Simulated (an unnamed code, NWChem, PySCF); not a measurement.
Timings for GaH2O2Cl: PBE, CCSD(T) and more

GaH2O2Cl has 6 atoms, and is taken here as neutral and with spin multiplicity 1. A run at the CCSD(T)/def2-TZVPP level (180 basis functions) finished in 6.5 s in the unnamed code, on 8 threads of an AMD EPYC 9R45 (Zen 5). Every run below took under five minutes.

Neighbour distances: Ga–Cl 2.14 Å, Ga–O 1.76 Å, O–H 0.96 Å. The geometry need not be a minimum. Single points, run with the unnamed code. Hardware for each run: 8 threads of an AMD EPYC 9R45 (Zen 5).

Method     Basis                       Energy (hartree)  Correlation energy (hartree)  HOMO–LUMO gap (eV)  Wall time  Notes
LDA        def2-TZVPP (180 functions)  −2531.32207       –                             –                   0.25 s
PBE-D4     def2-TZVPP (180 functions)  −2536.27839       –                             –                   0.30 s
B97M-V     def2-TZVPP (180 functions)  −2536.37391       –                             –                   0.90 s
r²SCAN-D4  def2-TZVPP (180 functions)  −2536.80191       –                             –                   0.55 s
B3LYP-D4   def2-TZVPP (180 functions)  −2536.98246       –                             –                   0.45 s
PBE0-D4    def2-TZVPP (180 functions)  −2536.35071       –                             8.05                0.45 s
ωB97M-V    def2-TZVPP (180 functions)  −2536.74363       –                             –                   1.0 s
PBE-QIDH   def2-TZVPP (180 functions)  −2535.91281       –                             –                   0.70 s     16 frozen orbitals
MP2        def2-QZVPP (333 functions)  −2535.11123       −1.20039                      –                   1.9 s      16 frozen orbitals
RPA@PBE    def2-TZVPP (180 functions)  −2535.14414       −1.36292                      –                   0.70 s     16 frozen orbitals
CCSD(T)    def2-TZVPP (180 functions)  −2534.78938       −0.93922                      –                   6.5 s      16 frozen orbitals

With matching settings and hardware, CCSD(T)/def2-TZVPP took about 6.5 times as long as ωB97M-V/def2-TZVPP. No ratio to ωB97M-V/def2-TZVPP is drawn for PBE-QIDH/def2-TZVPP, MP2/def2-QZVPP or RPA@PBE/def2-TZVPP, because of different settings or a very short run.

Another geometry was used too. Neighbour distances: Ga–Cl 2.12 Å, Ga–O 1.77 Å, O–H 0.96 Å. Single point, computed with PySCF 2.14.0. Settings: ma-def2-TZVP (175 functions), G₀W₀@TPSSh on 1 thread of an Arm Neoverse V2. Result: HOMO–LUMO gap 11.41 eV.

The GW gap is that between quasiparticle levels.

The geometry is the same as just above. Single points, computed with NWChem 7.3.0. Each run used 1 thread of an AMD EPYC 9R45 (Zen 5).

Method   Basis                    Energy (hartree)  Correlation energy (hartree)  HOMO–LUMO gap (eV)  Dipole (D)  Notes
HF       def2-SVP (88 functions)  −2533.24646       –                             14.90               1.77        also forces
PBE0     def2-SVP (88 functions)  −2535.74621       –                             7.97                1.73        also forces
MP2      3-21G (57 functions)     −2521.66868       −0.32115                      –                   –           16 frozen orbitals; also forces
CCSD(T)  6-31G (62 functions)     −2533.83886       −0.49907                      –                   –           16 frozen orbitals

No ratio to HF/def2-SVP is drawn for PBE0/def2-SVP, MP2/3-21G or CCSD(T)/6-31G, since the runs differ in settings.

The CCSD(T)/def2-TZVPP run was launched with:
    dft run in.yaml --threads 8 --pin off --events-out ev --progress --plain --max-ram 19148MiB

Each time is the wall time of a single run on a shared host, where other jobs can slow it. The times of the unnamed code are those of a development build of December 2026. Unless noted, its times include a search for a lower state from other starts. The results hold for the settings shown, and need not be converged.
